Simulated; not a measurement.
# Ca31AgF64: results and run times by method

The system is a supercell of composition Ca31AgF64 with a charge of +1 per cell. A run at the HSE06 level (96 atoms, 1×1×1 shifted k mesh) needed 2.3 min, on one NVIDIA H100 GPU and 4 threads of an AMD EPYC 7R13 (Zen 3). Every run below took under five minutes.

Cell: 96 atoms, edges of 10.843 Å, angles of 90°, 13.28 Å³ per atom. Single point with forces, populations and analysis of states, computed with an electronic-structure code. Settings: plane waves to 420 eV with PAW; a 1×1×1 shifted k mesh; spin-polarised; symmetry off. HSE06 took 2.3 min on one NVIDIA H100 GPU and 4 threads of an AMD EPYC 7R13 (Zen 3). Result: gap 2.56 eV, largest force 0.310 eV/Å, net moment 2.00 μB.

Starting cell: 96 atoms, edges of 10.843 Å, angles of 90°, 13.28 Å³ per atom. Its atoms' positions may differ from those above. Relaxation of the atoms, computed with an electronic-structure code. Further output: populations. Settings: plane waves to 420 eV with PAW; a 1×1×1 shifted k mesh; spin-polarised; symmetry off. PBEsol took 48 s on one NVIDIA H100 GPU and 4 threads of an AMD EPYC 7R13 (Zen 3). Result: gap 0.82 eV, net moment 2.00 μB.

The HSE06 run was launched with `dft run in.yaml --threads 4 --pin off --max-ram 61750MiB --runs-dir r --events-out ev --progress --plain --backend cuda --devices 0, --max-vram 37GiB`.

Each time is the wall time of a single run on a shared host, where other jobs can slow it. Other jobs may have used the GPU too. The times of the program are those of a development build of December 2026. With spin, its times can include a search for a lower state. Gaps lie between the cell's highest filled and lowest empty level on the k mesh. The results hold for the settings shown, and need not be converged.
